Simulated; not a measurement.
# The cost of calculations on YbIr4

The system is a crystal of composition YbIr4. A run at the r²SCAN level (5 atoms, 12×12×12 k mesh) took 55 s, on 1 thread of an AMD EPYC 9R45 (Zen 5). Every run below took under five minutes.

Cell: 5 atoms, space group I4/mmm, edges of 6.342 Å, angles of 143.3°, 143.3° and 52.9°, 18.11 Å³ per atom. Single points with forces and stress, computed with an electronic-structure code. Settings: a 12×12×12 k mesh; no spin polarisation. Each run used 1 thread of an AMD EPYC 9R45 (Zen 5).

| Method | Basis | Gap (eV) | Pressure (GPa) | Largest force (eV/Å) | Wall time | Notes |
| --- | --- | --- | --- | --- | --- | --- |
| PBE | PAW, 420 eV | none | 0.0 | 0.000 | 83 s | also bands on a path, DOS, Bader charges and populations |
| r²SCAN | PAW, 500 eV | none | −4.4 | 0.056 | 55 s |  |

No ratio is drawn from the two times, since the runs differ in settings.

The r²SCAN run was launched with `dft run input.yaml --threads 1 --pin off --max-ram 2560MiB --backend cpu --events-out ev --progress --plain --runs-dir out`.

Times are wall-clock times, each measured once on a host shared with other jobs, which makes it rough. The times of the program are those of a development build of December 2026. The results hold for the settings shown, and need not be converged.
